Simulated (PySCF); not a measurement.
# The cost of calculations on AsF2

AsF2 has 3 atoms, and is taken here with a charge of −1 and with spin multiplicity 1. A run at the CCSD(T)/def2-TZVPPD level (134 basis functions) took 1.8 min in PySCF, on 4 threads of an Arm Neoverse V1. Every run below took under five minutes.

Neighbour distances: As–F 1.82 Å. Single points, run with PySCF 2.14.0. Settings: def2-TZVPPD (134 functions); density fitting. Hardware for each run: 1 thread of an AMD EPYC 7R43 (Zen 3).

| Method | Energy (hartree) | HOMO–LUMO gap (eV) | Wall time | Notes |
| --- | --- | --- | --- | --- |
| PBE-D4 | −2435.20001 | 1.55 | 11 s |  |
| SVWN5 | −2431.19087 | 1.48 | 9.6 s |  |
| r²SCAN-D4 | −2435.62213 | 2.00 | 15 s |  |
| B3LYP-D4 | −2435.76515 | 2.98 | 6.6 s |  |
| PBE0-D4 | −2435.25246 | 3.41 | 6.6 s |  |
| ωB97M-V | −2435.54960 | 6.58 | 42 s |  |
| PBE-QIDH | −2434.85733 | – | 7.2 s | 16 frozen orbitals |

At the same numerical settings on the same kind of machine, r²SCAN-D4 took about 1.4 times as long as PBE-D4, ωB97M-V about 3.9 times and PBE-QIDH about 0.67 times. A ratio under one can come from fewer iterations or a quieter host. The highest filled level lies above zero in at least one run, where the extra charge is then held only by the finite basis.

Neighbour distances: As–F 1.82 Å. Single points, computed with PySCF 2.14.0. Settings: def2-TZVPPD (134 functions); density fitting. Each one ran with 4 threads of an Arm Neoverse V1.

| Method | Energy (hartree) | Correlation energy (hartree) | Wall time | Notes |
| --- | --- | --- | --- | --- |
| MP2 | −2433.98086 | −0.77589 | 1.4 s | 11 frozen orbitals |
| CCSD(T) | −2434.00846 | −0.80348 | 1.8 min | 11 frozen orbitals |

No cost ratio is given, because of a very short run. MP2 gives 97 % of the correlation energy of CCSD(T).

The CCSD(T) run was launched with `python input.py`.

Each time is the wall time of a single run on a host shared with other jobs, which makes it rough. The results hold for the settings shown, and need not be converged.
